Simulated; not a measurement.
# C4H7Al: results and run times by method

C4H7Al (SMILES C1=[CH][AlH][CH2]C1) has 12 atoms, and is taken here as neutral and with spin multiplicity 3, which need not be its ground state. A run at the PBE0/def2-TZVPD level (254 basis functions) took 14 s, on 2 threads of an Arm Neoverse V2. Every run below took under a minute.

Neighbour distances: Al–C 1.94 to 1.98 Å, C–C 1.36 to 1.55 Å, Al–H 1.60 Å, C–H 1.10 to 1.11 Å. Single point, computed with an electronic-structure code. Settings: def2-TZVPD (254 functions); unrestricted. PBE0 took 14 s on 2 threads of an Arm Neoverse V2. Result: energy −398.64859 hartree.

Another geometry was used too. Neighbour distances: Al–C 1.96 to 2.00 Å, C–C 1.34 to 1.55 Å, Al–H 1.55 Å, C–H 1.09 to 1.10 Å. Single point, computed with an electronic-structure code. Settings: def2-SVP (109 functions); unrestricted; no search from other starts. r²SCAN-D4 took 4.5 s on 2 threads of an Arm Neoverse V2. Result: energy −398.57629 hartree.

The PBE0/def2-TZVPD run was launched with `dft run input.yaml --threads 2 --pin off --max-ram 4350MiB --events-out events.jsonl --progress --plain --runs-dir runs`.

Times are wall-clock times, each measured once on a shared host, where other jobs can slow it. The times of the program are those of a development build of December 2026. Unless noted, its times include a search for a lower state from other starts. Results belong to these settings; their convergence is not shown here.
